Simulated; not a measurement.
# What PBEsol and r²SCAN cost for CaTlH3

The system is a periodic cell of composition CaTlH3. A relaxation of cell and atoms at the r²SCAN+rVV10 level (10 atoms, 6×6×6 k mesh) finished in 59 s, on 4 threads of an Arm Neoverse V1. Every run below took under a minute.

Starting cell: 10 atoms, edges of 5.703 Å, angles of 66.6°, 14.99 Å³ per atom. Relaxation of cell and atoms, computed with an electronic-structure code. Settings: plane waves to 500 eV with PAW; a 6×6×6 k mesh; no spin polarisation. r²SCAN+rVV10 took 59 s on 4 threads of an Arm Neoverse V1. Result: relaxed volume 15.37 Å³/atom, gap 1.12 eV.

Starting cell: 10 atoms, space group R3c, edges of 6.426 Å, angles of 58.7°, 18.22 Å³ per atom. Relaxation of cell and atoms, run with an electronic-structure code. Further output: fields on a grid. Settings: plane waves to 420 eV with PAW; a 4×4×4 k mesh; no spin polarisation. PBEsol took 29 s on 4 threads of an Arm Neoverse V1. Result: relaxed volume 14.99 Å³/atom, gap 0.70 eV.

The r²SCAN+rVV10 run was launched with `dft run input.yaml --threads 4 --pin off --max-ram 4608MiB --backend cpu --events-out ev --progress --plain --runs-dir out`.

Each time is the wall time of a single run on a host shared with other jobs, which makes it rough. The program was a development build of December 2026, and later builds may differ in speed. Gaps are read on the k mesh, which can miss the band edges. The results hold for the settings shown, and need not be converged.
